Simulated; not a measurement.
# CH9BSSi at 2 levels of theory: results, times and hardware

CH9BSSi (SMILES [BH3-][SH+]C[SiH3]) has 13 atoms, and is taken here as neutral and with spin multiplicity 1. A run at the r²SCAN-D4/def2-SVP level (109 basis functions) finished in 3.6 s, on 2 threads of an Intel Xeon at 2.5 GHz (Skylake/Cascade Lake). Every run below took under ten seconds.

Neighbour distances include: C–S 1.83 Å, B–S 1.98 Å, Si–C 1.92 Å, S–H 1.34 Å. Single points, run with an electronic-structure code. Each one ran with 2 threads of an Intel Xeon at 2.5 GHz (Skylake/Cascade Lake).

| Method | Basis | Energy (hartree) | Wall time | Notes |
| --- | --- | --- | --- | --- |
| r²SCAN-D4 | def2-SVP (109 functions) | −755.65245 | 3.6 s | no search from other starts |
| HF | STO-3G (37 functions) | −745.79252 | 0.50 s |  |

No ratio is drawn from the two times, since the runs differ in settings.

The r²SCAN-D4/def2-SVP run was launched with `dft run input.yaml --threads 2 --pin off --max-ram 4350MiB --events-out events.jsonl --progress --plain --runs-dir runs`.

Times are wall-clock times, each measured once on a host shared with other jobs, which makes it rough. The times of the program are those of a development build of December 2026. Unless noted, its times include a search for a lower state from other starts. Results belong to these settings; their convergence is not shown here.
